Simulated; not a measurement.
# What LDA and r²SCAN cost for N

The system is a crystal of composition N. A run at the r²SCAN level (1 atom, 16×16×16 k mesh) finished in 2.1 s, on 1 thread of an Arm Neoverse V2.

Cell: 1 atom, space group Im-3m, edges of 2.111 Å, angles of 109.5°, 7.24 Å³ per atom. Single points with forces, stress and bands on a path, run with an electronic-structure code. Settings: a 16×16×16 k mesh; no spin polarisation. Each one ran with 1 thread of an Arm Neoverse V2.

| Method | Basis | Gap (eV) | Pressure (GPa) | Wall time | Notes |
| --- | --- | --- | --- | --- | --- |
| LDA | all-electron LAPW | none | −15.2 | 3.7 s |  |
| PBEsol | all-electron LAPW | none | −10.0 | 3.8 s |  |
| r²SCAN | PAW (an earlier set), 500 eV | none | −2.8 | 2.1 s | also field gradients |

No ratio to LDA is drawn for r²SCAN, since the runs differ in settings.

The r²SCAN run was launched with `dft run input.yaml --threads 1 --pin off --max-ram 2048MiB --backend cpu --events-out ev --progress --plain --runs-dir out`.

Each time is the wall time of a single run on a host shared with other jobs, which makes it rough. The program was a development build of December 2026, and later builds may differ in speed. The results hold for the settings shown, and need not be converged.
